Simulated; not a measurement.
# Co2NiSi6 at 3 levels of theory: results, times and hardware

The system is a crystal of composition Co2NiSi6. A run at the r²SCAN level (9 atoms, 14×14×14 k mesh) took 3.1 min, on 4 threads of an Intel Xeon at 2.7 GHz.

Cell: 9 atoms, space group I4/mmm, edges of 8.505 Å, angles of 154.2°, 154.2° and 36.8°, 12.94 Å³ per atom. Single points with forces, stress, bands on a path, DOS, Bader charges and populations, run with an electronic-structure code. Settings: a 14×14×14 k mesh; no spin polarisation. Each one ran with 4 threads of an Intel Xeon at 2.7 GHz.

| Method | Basis | Gap (eV) | Pressure (GPa) | Largest force (eV/Å) | Wall time | Notes |
| --- | --- | --- | --- | --- | --- | --- |
| LDA | PAW, 420 eV | none | −8.6 | 0.026 | 1.7 min | also fields on a grid |
| PBE | PAW, 420 eV | none | 0.0 | 0.002 | 2.0 min | also fields on a grid |
| r²SCAN | PAW, 500 eV | none | −4.8 | 0.033 | 3.1 min |  |

No ratio to PBE is drawn for r²SCAN, since the runs differ in settings.

The r²SCAN run was launched with `dft run input.yaml --threads 4 --pin off --max-ram 8192MiB --backend cpu --events-out ev --progress --plain --runs-dir out`.

Times are wall-clock times, each measured once on a shared host, where other jobs can slow it. The program was a development build of December 2026, and later builds may differ in speed. The results hold for the settings shown, and need not be converged.
